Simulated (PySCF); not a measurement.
DyN2H4 at 4 levels of theory: results, times and hardware

DyN2H4 has 7 atoms, and is taken here with a charge of +1 and with spin multiplicity 1. A run at the PBE0 level (81 basis functions) finished in 2.7 s in PySCF, on 2 threads of an Arm Neoverse V2, building on an earlier run.

Neighbour distances: Dy–N 2.08 Å, Dy–H 2.78 Å, N–H 1.02 Å. Single points with forces, run with PySCF 2.14.0. Settings: Dy lcecp-1-SVP with ECP55, N def2-SVP, H def2-SVP (81 functions); density fitting; 9 f electrons in the core, outside the multiplicity; started from an earlier run. Each run used 2 threads of an Arm Neoverse V2.

Method  Energy (hartree)  HOMO–LUMO gap (eV)  Wall time
PBE     −148.61005        2.91                3.2 s
M06-L   −148.72937        3.90                4.4 s
HF      −147.63345        9.98                1.3 s
PBE0    −148.59671        4.88                2.7 s

No ratio to PBE is drawn for M06-L or PBE0, because of a start from an earlier run.

The PBE0 run was launched with:
    OMP_NUM_THREADS=2 python run.py

Each time is the wall time of a single run on a host shared with other jobs, which makes it rough. The results hold for the settings shown, and need not be converged.
